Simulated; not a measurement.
# How long does PBE0 take for BNH6SO?

BNH6SO has 10 atoms, and is taken here as neutral and with spin multiplicity 1. A geometry optimisation at the PBE0-D4/6-31G* level (76 basis functions) took 88 s, on 1 thread of an Arm Neoverse V1. Every run below took under five minutes.

Neighbour distances at the start include: B–S 1.87 Å, B–O 1.35 Å, S–H 1.35 Å, O–H 0.96 Å. No bond of normal length joins BH3SO and NH3, which come within 2.60 Å. Geometry optimisation, run with an electronic-structure code. Settings: 6-31G* (76 functions). PBE0-D4 took 88 s on 1 thread of an Arm Neoverse V1. Result: energy −556.36486 hartree, dipole 4.78 D.

Neighbour distances at the start include: B–S 1.87 Å, B–O 1.37 Å, S–H 1.36 Å, O–H 0.97 Å. No bond of normal length joins BH3SO and NH3, which come within 2.58 Å. Geometry optimisation, run with an electronic-structure code. Settings: def2-SVP (90 functions). PBE took 39 s on 2 threads of an Arm Neoverse V1. Result: energy −556.10014 hartree, dipole 4.69 D.

The PBE0-D4/6-31G* run was launched with `dft run input.yaml --threads 1 --pin off --max-ram 2048MiB --backend cpu --events-out ev --progress --plain --runs-dir out`.

Times are wall-clock times, each measured once on a shared host, where other jobs can slow it. The program was a development build of December 2026, and later builds may differ in speed. Unless noted, its times include a search for a lower state from other starts. Results belong to these settings; their convergence is not shown here.
